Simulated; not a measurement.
# The cost of calculations on CH6CuSbSi

CH6CuSbSi (SMILES [CuH-][SiH+][CH2][SbH2]) has 10 atoms, and is taken here as neutral and with spin multiplicity 1. A run at the r²SCAN-D4/def2-SVP level (119 basis functions) needed 4.2 s, on 2 threads of an Intel Xeon at 2.5 GHz (Skylake/Cascade Lake). Every run below took under a minute.

Neighbour distances include: C–Sb 2.19 Å, Cu–Si 2.27 Å, Si–C 1.90 Å, Sb–H 1.70 to 1.71 Å. Single points, run with an electronic-structure code. Hardware for each run: 2 threads of an Intel Xeon at 2.5 GHz (Skylake/Cascade Lake).
- r²SCAN-D4 (def2-SVP, 119 functions; no search from other starts; core potential): 4.2 s; energy −2211.57658 hartree
- HF (STO-3G, 65 functions): 15 s; energy −8198.12435 hartree

No ratio is drawn from the two times, since the runs differ in settings.

The r²SCAN-D4/def2-SVP run was launched with `dft run input.yaml --threads 2 --pin off --max-ram 4350MiB --events-out events.jsonl --progress --plain --runs-dir runs`.

Each time is the wall time of a single run on a shared host, where other jobs can slow it. The program was a development build of December 2026, and later builds may differ in speed. Unless noted, its times include a search for a lower state from other starts. Results belong to these settings; their convergence is not shown here.
